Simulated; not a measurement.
# Timings for CH3CuNSe: r²SCAN, CCSD(T) and more

CH3CuNSe (SMILES [CuH-][NH]C=[Se]) has 7 atoms, and is taken here with a charge of −1 and with spin multiplicity 1. A run at the CCSD(T)/def2-SVPD level (139 basis functions) finished in 53 s, on 2 threads of an Arm Neoverse V2.

Neighbour distances include: C–Se 1.84 Å, Cu–N 1.91 Å, C–N 1.30 Å, Cu–H 1.53 Å. Single points, computed with an electronic-structure code. Each run used 2 threads of an Arm Neoverse V2.
- PBE0 (def2-TZVPD, 206 functions; also forces): 7.5 s; energy −4136.22148 hartree, HOMO–LUMO gap 4.86 eV
- MP2 (def2-TZVPPD, 249 functions; 16 frozen orbitals): 7.5 s; energy −4134.47833 hartree, correlation energy −1.55862 hartree
- CCSD(T) (def2-SVPD, 139 functions; 16 frozen orbitals): 53 s; energy −4133.30979 hartree, correlation energy −1.01487 hartree

No ratio to PBE0/def2-TZVPD is drawn for MP2/def2-TZVPPD or CCSD(T)/def2-SVPD, since the runs differ in settings.

Another geometry was used too. Neighbour distances include: C–Se 1.84 Å, Cu–N 1.86 Å, C–N 1.29 Å, Cu–H 1.47 Å. Single point, computed with an electronic-structure code. Settings: def2-SVPD (139 functions); no search from other starts. r²SCAN-D4 took 2.9 s on 2 threads of an Arm Neoverse V2. Result: energy −4136.16754 hartree.

The CCSD(T)/def2-SVPD run was launched with `dft run input.yaml --threads 2 --pin off --max-ram 4350MiB --events-out events.jsonl --progress --plain --runs-dir runs`.

Times are wall-clock times, each measured once on a shared host, where other jobs can slow it. The program was a development build of December 2026, and later builds may differ in speed. Unless noted, its times include a search for a lower state from other starts. The results hold for the settings shown, and need not be converged.
